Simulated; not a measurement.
# C4H8BrClSi: results and run times by method

C4H8BrClSi (SMILES ClC1CCC(Br)[SiH2]1) has 15 atoms, and is taken here as neutral and with spin multiplicity 1. A run at the CCSD(T)/def2-SVP level (164 basis functions) took 68 s, on 4 threads of an Arm Neoverse V1. Every run below took under five minutes.

Neighbour distances include: C–Br 1.95 Å, C–Cl 1.81 Å, Si–C 1.91 Å, C–C 1.53 Å. Single points, run with an electronic-structure code. Each one ran with 4 threads of an Arm Neoverse V1.
- MP2 (def2-TZVPP, 368 functions; 23 frozen orbitals): 17 s; energy −3478.32679 hartree, correlation energy −1.26935 hartree
- CCSD(T) (def2-SVP, 164 functions; 23 frozen orbitals): 68 s; energy −3477.43351 hartree, correlation energy −1.12297 hartree

No ratio is drawn from the two times, since the runs differ in settings.

Another geometry was used too. Neighbour distances include: C–Br 1.97 Å, C–Cl 1.80 Å, Si–C 1.92 Å, C–C 1.52 to 1.53 Å. Single point, computed with an electronic-structure code. Settings: def2-SVP (164 functions); no search from other starts. r²SCAN-D4 took 3.3 s on 4 threads of an Arm Neoverse V1. Result: energy −3480.27448 hartree.

The CCSD(T)/def2-SVP run was launched with `dft run input.yaml --threads 4 --pin off --max-ram 7830MiB --events-out events.jsonl --progress --plain --runs-dir runs`.

Times are wall-clock times, each measured once on a shared host, where other jobs can slow it. The times of the program are those of a development build of December 2026. Unless noted, its times include a search for a lower state from other starts. The results hold for the settings shown, and need not be converged.
